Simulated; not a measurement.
Timings for B10P10: PBE, PBE0 and more

B10P10 has 20 atoms, and is taken here with a charge of −1 and with spin multiplicity 2. A run at the PBE0-D4/def2-TZVP level (680 basis functions) took 7.0 s, on one NVIDIA H100 GPU and 2 threads of an AMD EPYC 7R13 (Zen 3). Every run below took under ten seconds.

Neighbour distances: P–P 2.30 to 2.44 Å, B–P 1.84 to 2.28 Å, B–B 1.65 to 2.02 Å. Single points, run with an electronic-structure code. Settings: def2-TZVP (680 functions); unrestricted; no search from other starts; density fitting. Hardware for each run: one NVIDIA H100 GPU and 2 threads of an AMD EPYC 7R13 (Zen 3).

Method      Energy (hartree)  Wall time  Notes
PBE-D4      −3660.57573       5.5 s      started from an earlier run
PBE0-D4     −3660.85842       7.0 s
r²SCAN0-D4  −3661.94486       9.0 s      started from an earlier run

No ratio to PBE-D4 is drawn for PBE0-D4 or r²SCAN0-D4, because of different settings or a start from an earlier run.

The PBE0-D4 run was launched with:
    dft run in.yaml --threads 2 --pin off --events-out ev --progress --plain --max-ram 22528MiB --backend cuda --devices 0, --max-vram 18GiB

Each time is the wall time of a single run on a host shared with other jobs, which makes it rough. Other jobs may have used the GPU too. The program was a development build of December 2026, and later builds may differ in speed. The results hold for the settings shown, and need not be converged.
